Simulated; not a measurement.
# Zn36O36: results and run times by method

The system is a supercell of composition Zn36O36. A run at the HSE06 level (72 atoms, 2×2×2 k mesh) finished in 4.8 min, on 16 threads of an Intel Xeon at 2.7 GHz. Every run below took under ten minutes.

Cell: 72 atoms, edges of 9.748, 9.748 and 10.408 Å, angles of 90°, 90° and 120°, 11.90 Å³ per atom. Single points with analysis of states, computed with an electronic-structure code. Settings: plane waves to 420 eV with PAW; a 2×2×2 k mesh; no spin polarisation. Each one ran with 16 threads of an Intel Xeon at 2.7 GHz.
- PBE: 11 s; gap 0.80 eV
- HSE06: 4.8 min; gap 2.52 eV

No cost ratio is given, since the runs differ in settings. From PBE to HSE06 the gap goes from 0.80 to 2.52 eV.

The HSE06 run was launched with `dft run input.yaml --threads 16 --pin off --max-ram 102400MiB --backend cpu --events-out ev --progress --plain --runs-dir out`.

Times are wall-clock times, each measured once on a host shared with other jobs, which makes it rough. The program was a development build of December 2026, and later builds may differ in speed. Gaps lie between the cell's highest filled and lowest empty level on the k mesh. The results hold for the settings shown, and need not be converged.
